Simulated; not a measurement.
# C3H7NOSi2: results and run times by method

C3H7NOSi2 (SMILES C#C[SiH2]N([SiH3])C=O) has 14 atoms, and is taken here as neutral and with spin multiplicity 1. A run at the CCSD(T)/def2-SVP level (141 basis functions) needed 25 s, on 2 threads of an Intel Xeon Platinum 8375C (Ice Lake). Every run below took under a minute.

Neighbour distances include: Si–N 1.79 to 1.80 Å, Si–C 1.83 Å, C–O 1.22 Å, C–N 1.39 Å. Single points, run with an electronic-structure code. Each run used 2 threads of an Intel Xeon Platinum 8375C (Ice Lake).
- PBE0 (def2-SVPD, 207 functions; also forces): 8.1 s; energy −826.58737 hartree, HOMO–LUMO gap 7.30 eV, dipole 2.69 D
- MP2 (def2-TZVPP, 337 functions; 15 frozen orbitals): 13 s; energy −826.11493 hartree, correlation energy −1.13966 hartree
- CCSD(T) (def2-SVP, 141 functions; 15 frozen orbitals): 25 s; energy −825.49531 hartree, correlation energy −1.01510 hartree

No ratio to PBE0/def2-SVPD is drawn for MP2/def2-TZVPP or CCSD(T)/def2-SVP, since the runs differ in settings.

Another geometry was used too. Neighbour distances include: Si–N 1.74 to 1.79 Å, Si–C 1.84 Å, C–O 1.21 Å, C–N 1.33 Å. Single point, run with an electronic-structure code. Settings: def2-SVP (141 functions); no search from other starts. r²SCAN-D4 took 2.4 s on 2 threads of an Intel Xeon Platinum 8375C (Ice Lake). Result: energy −826.90746 hartree, HOMO–LUMO gap 5.58 eV.

The CCSD(T)/def2-SVP run was launched with `dft run input.yaml --threads 2 --pin off --max-ram 5220MiB --events-out events.jsonl --progress --plain --runs-dir runs`.

Times are wall-clock times, each measured once on a shared host, where other jobs can slow it. The times of the program are those of a development build of December 2026. Unless noted, its times include a search for a lower state from other starts. Results belong to these settings; their convergence is not shown here.
